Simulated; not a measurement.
# SnAs: results and run times by method

The system is a crystal of composition SnAs. A run at the r²SCAN level (4 atoms, 12×12×6 k mesh) finished in 45 s, on 1 thread of an Intel Xeon at 2.7 GHz.

Cell: 4 atoms, space group P6_3/mmc, edges of 4.872, 4.872 and 5.766 Å, angles of 90°, 90° and 120°, 29.63 Å³ per atom. Single points with forces and stress, run with an electronic-structure code. Settings: a 12×12×6 k mesh; no spin polarisation. Hardware for each run: 1 thread of an Intel Xeon at 2.7 GHz.

| Method | Basis | Gap (eV) | Pressure (GPa) | Wall time | Notes |
| --- | --- | --- | --- | --- | --- |
| PBE | PAW, 420 eV | none | 0.0 | 2.2 min | also bands on a path, DOS, Bader charges, populations and fields on a grid |
| r²SCAN | PAW, 500 eV | none | −1.7 | 45 s |  |

No ratio is drawn from the two times, since the runs differ in settings.

The r²SCAN run was launched with `dft run input.yaml --threads 1 --pin off --max-ram 2560MiB --backend cpu --events-out ev --progress --plain --runs-dir out`.

Each time is the wall time of a single run on a shared host, where other jobs can slow it. The program was a development build of December 2026, and later builds may differ in speed. The results hold for the settings shown, and need not be converged.
